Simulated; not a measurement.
How long does r²SCAN take for C3H5LiZn?

C3H5LiZn has 10 atoms, and is taken here as neutral and with spin multiplicity 1. A run at the r²SCAN-D4/def2-SVP level (107 basis functions) finished in 2.9 s, on 2 threads of an Arm Neoverse V1.

Neighbour distances include: Zn–C 1.97 Å, C–C 1.49 to 1.50 Å, Li–C 1.98 to 2.32 Å, C–H 1.08 to 1.09 Å. Single points, computed with an electronic-structure code. Hardware for each run: 2 threads of an Arm Neoverse V1.

Method     Basis                     Energy (hartree)  Wall time  Notes
r²SCAN-D4  def2-SVP (107 functions)  −1903.60783       2.9 s      no search from other starts
HF         STO-3G (43 functions)     −1879.60008       0.93 s

No cost ratio is given, since the runs differ in settings.

The r²SCAN-D4/def2-SVP run was launched with:
    dft run input.yaml --threads 2 --pin off --max-ram 4350MiB --events-out events.jsonl --progress --plain --runs-dir runs

Times are wall-clock times, each measured once on a host shared with other jobs, which makes it rough. The program was a development build of December 2026, and later builds may differ in speed. Unless noted, its times include a search for a lower state from other starts. The results hold for the settings shown, and need not be converged.
